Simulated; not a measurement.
# What r²SCAN and CCSD(T) cost for C5H4N2S2

C5H4N2S2 (SMILES Cc1csc2nsnc12) has 13 atoms, and is taken here as neutral and with spin multiplicity 1. A run at the CCSD(T)/def2-SVP level (154 basis functions) needed 48 s, on 4 threads of an Arm Neoverse V1. Every run below took under a minute.

Neighbour distances include: N–S 1.66 Å, C–S 1.74 to 1.76 Å, C–N 1.31 to 1.33 Å, C–C 1.37 to 1.49 Å. Single points, computed with an electronic-structure code. Hardware for each run: 4 threads of an Arm Neoverse V1.

| Method | Basis | Energy (hartree) | Correlation energy (hartree) | Wall time | Notes |
| --- | --- | --- | --- | --- | --- |
| MP2 | def2-TZVPP (357 functions) | −1097.26441 | −1.54398 | 14 s | 17 frozen orbitals |
| CCSD(T) | def2-SVP (154 functions) | −1096.43444 | −1.34628 | 48 s | 17 frozen orbitals |

No cost ratio is given, since the runs differ in settings.

Another geometry was used too. Neighbour distances include: N–S 1.62 to 1.63 Å, C–S 1.72 to 1.75 Å, C–N 1.31 to 1.32 Å, C–C 1.35 to 1.49 Å. Single point, run with an electronic-structure code. Settings: def2-SVP (154 functions); no search from other starts. r²SCAN-D4 took 2.7 s on 4 threads of an Arm Neoverse V1. Result: energy −1098.11548 hartree.

The CCSD(T)/def2-SVP run was launched with `dft run input.yaml --threads 4 --pin off --max-ram 7830MiB --events-out events.jsonl --progress --plain --runs-dir runs`.

Each time is the wall time of a single run on a host shared with other jobs, which makes it rough. The times of the program are those of a development build of December 2026. Unless noted, its times include a search for a lower state from other starts. The results hold for the settings shown, and need not be converged.
